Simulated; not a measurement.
# The cost of calculations on C5H6ClFO2

C5H6ClFO2 (SMILES FC(Cl)C1COC=CO1) has 15 atoms, and is taken here as neutral and with spin multiplicity 1. A run at the r²SCAN-D4/def2-SVP level (160 basis functions) finished in 2.5 s, on 4 threads of an Arm Neoverse V1. Every run below took under ten seconds.

Neighbour distances include: C–Cl 1.78 Å, C–F 1.36 Å, C–O 1.37 to 1.41 Å, C–C 1.33 to 1.54 Å. Single points, computed with an electronic-structure code. Each one ran with 4 threads of an Arm Neoverse V1.

| Method | Basis | Energy (hartree) | Wall time | Notes |
| --- | --- | --- | --- | --- |
| r²SCAN-D4 | def2-SVP (160 functions) | −903.85168 | 2.5 s | no search from other starts |
| HF | STO-3G (55 functions) | −890.80252 | 0.28 s |  |

No cost ratio is given, since the runs differ in settings.

The r²SCAN-D4/def2-SVP run was launched with `dft run input.yaml --threads 4 --pin off --max-ram 7830MiB --events-out events.jsonl --progress --plain --runs-dir runs`.

Each time is the wall time of a single run on a shared host, where other jobs can slow it. The program was a development build of December 2026, and later builds may differ in speed. Unless noted, its times include a search for a lower state from other starts. The results hold for the settings shown, and need not be converged.
